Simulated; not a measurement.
# SnH2Se2F2 at 11 levels of theory: results, times and hardware

SnH2Se2F2 (SMILES [F][Sn]([F])([SeH])[SeH]) has 7 atoms, and is taken here as neutral and with spin multiplicity 1. A run at the CCSD(T)/def2-TZVPP level (236 basis functions) took 98 s, on 4 threads of an Intel Xeon 6975P-C (Granite Rapids).

Neighbour distances: Sn–Se 2.49 Å, Sn–F 1.91 Å, Se–H 1.47 Å. Single points, computed with an electronic-structure code. Settings: core potential. Each run used 4 threads of an Intel Xeon 6975P-C (Granite Rapids).

| Method | Basis | Energy (hartree) | Correlation energy (hartree) | HOMO–LUMO gap (eV) | Dipole (D) | Wall time | Notes |
| --- | --- | --- | --- | --- | --- | --- | --- |
| BLYP-D4 | def2-TZVPP (236 functions) | −5218.54676 | – | 3.21 | – | 1.4 s |  |
| revPBE-D4 | def2-TZVPP (236 functions) | −5218.11968 | – | 3.38 | – | 1.4 s |  |
| B97M-V | def2-TZVPP (236 functions) | −5217.57715 | – | 3.98 | – | 5.5 s |  |
| r²SCAN-D4 | def2-TZVPP (236 functions) | −5218.50779 | – | 3.79 | 3.11 | 2.9 s | also forces |
| HSE06-D4 | def2-TZVPP (236 functions) | −5217.77468 | – | 4.59 | – | 3.0 s |  |
| PBE0-D4 | def2-TZVPP (236 functions) | −5217.77823 | – | 5.36 | – | 2.5 s |  |
| ωB97X-V | def2-TZVPP (236 functions) | −5217.99458 | – | 9.70 | – | 6.0 s |  |
| PBE-QIDH | def2-TZVPP (236 functions) | −5216.91812 | – | – | – | 4.5 s | 24 frozen orbitals |
| MP2 | def2-TZVP (220 functions) | −5214.65805 | −1.35307 | – | – | 2.8 s | 24 frozen orbitals |
| RPA@PBE | def2-TZVPP (236 functions) | −5215.21351 | −2.00096 | – | – | 4.0 s | 24 frozen orbitals |
| CCSD(T) | def2-TZVPP (236 functions) | −5214.71482 | −1.40898 | – | – | 98 s | 24 frozen orbitals |

At the same numerical settings on the same kind of machine, PBE-QIDH/def2-TZVPP took about 3.3 times as long as BLYP-D4/def2-TZVPP, RPA@PBE/def2-TZVPP about 2.9 times and CCSD(T)/def2-TZVPP about 72 times. No ratio to BLYP-D4/def2-TZVPP is drawn for r²SCAN-D4/def2-TZVPP or MP2/def2-TZVP, since the runs differ in settings.

The CCSD(T)/def2-TZVPP run was launched with `dft run in.yaml --threads 4 --pin off --events-out ev --progress --plain --max-ram 11315MiB`.

Each time is the wall time of a single run on a shared host, where other jobs can slow it. The program was a development build of December 2026, and later builds may differ in speed. Unless noted, its times include a search for a lower state from other starts. Results belong to these settings; their convergence is not shown here.
